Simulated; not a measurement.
# The cost of calculations on CdI2

CdI2 has 3 atoms, and is taken here as neutral and with spin multiplicity 5, which need not be its ground state. A run at the RPA@PBE/def2-TZVP level (140 basis functions) finished in 5.0 s, on 4 threads of an Intel Xeon at 2.6 GHz, building on an earlier run. Every run below took under a minute.

Neighbour distances: Cd–I 3.19 Å. Single points, computed with an electronic-structure code. Settings: def2-TZVP (140 functions); unrestricted; no search from other starts; core potential; started from an earlier run. Each one ran with 4 threads of an Intel Xeon at 2.6 GHz.

| Method | Energy (hartree) | Correlation energy (hartree) | Wall time | Notes |
| --- | --- | --- | --- | --- |
| PBE-D4 | −762.99974 | – | 3.4 s |  |
| r²SCAN-D4 | −763.31185 | – | 7.5 s |  |
| HF | −760.09981 | – | 3.3 s |  |
| B3LYP-D4 | −763.27477 | – | 5.5 s |  |
| PBE0-D4 | −763.04532 | – | 5.5 s |  |
| ωB97M-V | −762.92364 | – | 30 s |  |
| B2PLYP | −762.53912 | – | 8.0 s | 8 frozen orbitals |
| MP2 | −761.50976 | −1.40995 | 3.6 s | 8 frozen orbitals |
| RPA@PBE | −761.85986 | −1.80696 | 5.0 s | 8 frozen orbitals |

No ratio to PBE-D4 is drawn for the higher levels, because of a start from an earlier run.

The RPA@PBE run was launched with `dft run in.yaml --threads 4 --pin off --events-out ev --progress --plain --max-ram 3916MiB`.

Each time is the wall time of a single run on a shared host, where other jobs can slow it. The program was a development build of December 2026, and later builds may differ in speed. The results hold for the settings shown, and need not be converged.
